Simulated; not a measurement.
# How long does ωB97M-V take for C2H3I?

C2H3I (SMILES C=CI) has 6 atoms, and is taken here as neutral and with spin multiplicity 3, which need not be its ground state. A run at the ωB97M-V/def2-TZVP level (130 basis functions) needed 20 s, on 1 thread of an Arm Neoverse V1. Every run below took under a minute.

Neighbour distances: C–I 2.08 Å, C–C 1.32 Å, C–H 1.08 to 1.09 Å. Single point, run with an electronic-structure code. Settings: def2-TZVP (130 functions); unrestricted; core potential. ωB97M-V took 20 s on 1 thread of an Arm Neoverse V1. Result: energy −375.49975 hartree.

Another geometry was used too. Neighbour distances: C–I 2.11 Å, C–C 1.31 Å, C–H 1.08 Å. Single point, run with an electronic-structure code. Settings: def2-SVP (69 functions); unrestricted; no search from other starts; core potential. r²SCAN-D4 took 3.9 s on 2 threads of an Intel Xeon at 2.5 GHz (Skylake/Cascade Lake). Result: energy −375.54025 hartree.

The ωB97M-V/def2-TZVP run was launched with `dft run in.yaml --threads 1 --pin off --max-ram 3480MiB --events-out events.jsonl --progress --plain --runs-dir runs`.

Times are wall-clock times, each measured once on a host shared with other jobs, which makes it rough. The times of the program are those of a development build of December 2026. Unless noted, its times include a search for a lower state from other starts. The results hold for the settings shown, and need not be converged.
